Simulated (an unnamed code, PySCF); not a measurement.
# What r²SCAN and CCSD(T) cost for C3H9ClOSi

C3H9ClOSi (SMILES CO[Si](C)(C)Cl) has 15 atoms, and is taken here as neutral and with spin multiplicity 1. A run at the CCSD(T)/def2-SVP level (137 basis functions) needed 29 s in the unnamed code, on 2 threads of an Arm Neoverse V2.

Neighbour distances include: Si–Cl 2.10 Å, Si–O 1.66 Å, Si–C 1.86 to 1.87 Å, C–O 1.41 Å. Single points, computed with the unnamed code. Each one ran with 2 threads of an Arm Neoverse V2.

| Method | Basis | Energy (hartree) | Correlation energy (hartree) | Wall time | Notes |
| --- | --- | --- | --- | --- | --- |
| MP2 | def2-TZVPP (334 functions) | −943.44675 | −1.07706 | 12 s | 14 frozen orbitals |
| CCSD(T) | def2-SVP (137 functions) | −942.81599 | −0.93735 | 29 s | 14 frozen orbitals |

No ratio is drawn from the two times, since the runs differ in settings.

Another geometry was used too. Neighbour distances include: Si–Cl 2.04 Å, Si–O 1.63 Å, Si–C 1.89 to 1.90 Å, C–O 1.40 Å. NMR calculation with fields on a grid, run with PySCF 2.14.0 (with in-house routines). Settings: pcSseg-1 (161 functions); density fitting; PBE0. Result: mean C shielding 167.1 ppm, mean H shielding 30.25 ppm, HOMO–LUMO gap 9.36 eV.

Neighbour distances include: Si–Cl 2.04 Å, Si–O 1.63 Å, Si–C 1.89 to 1.90 Å, C–O 1.40 Å. Single point, run with the unnamed code. Settings: def2-SVP (137 functions); no search from other starts. r²SCAN-D4 took 2.7 s on 2 threads of an Arm Neoverse V2. Result: energy −944.21769 hartree, HOMO–LUMO gap 8.26 eV.

The CCSD(T)/def2-SVP run was launched with `dft run input.yaml --threads 2 --pin off --max-ram 5220MiB --events-out events.jsonl --progress --plain --runs-dir runs`.

Each time is the wall time of a single run on a host shared with other jobs, which makes it rough. The unnamed code was a development build of December 2026, and later builds may differ in speed. Unless noted, its times include a search for a lower state from other starts. Results belong to these settings; their convergence is not shown here.
